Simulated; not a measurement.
# What HF and r²SCAN cost for C2H5BSe

C2H5BSe (SMILES B=[Se].C=C) has 9 atoms, and is taken here as neutral and with spin multiplicity 1. A run at the r²SCAN-D4/def2-SVP level (99 basis functions) needed 0.93 s, on 2 threads of an Intel Xeon Platinum 8488C (Sapphire Rapids). Every run below took under ten seconds.

Neighbour distances: B–Se 1.70 Å, C–C 1.32 Å, C–H 1.08 Å, B–H 1.15 Å. No bond of normal length joins C2H4 and BHSe, which come within 3.23 Å. Single points, run with an electronic-structure code. Each one ran with 2 threads of an Intel Xeon Platinum 8488C (Sapphire Rapids).

| Method | Basis | Energy (hartree) | Wall time | Notes |
| --- | --- | --- | --- | --- |
| r²SCAN-D4 | def2-SVP (99 functions) | −2505.13615 | 0.93 s | no search from other starts |
| HF | STO-3G (38 functions) | −2475.57464 | 0.16 s |  |

No ratio is drawn from the two times, since the runs differ in settings.

The r²SCAN-D4/def2-SVP run was launched with `dft run input.yaml --threads 2 --pin off --max-ram 4350MiB --events-out events.jsonl --progress --plain --runs-dir runs`.

Times are wall-clock times, each measured once on a shared host, where other jobs can slow it. The times of the program are those of a development build of December 2026. Unless noted, its times include a search for a lower state from other starts. Results belong to these settings; their convergence is not shown here.
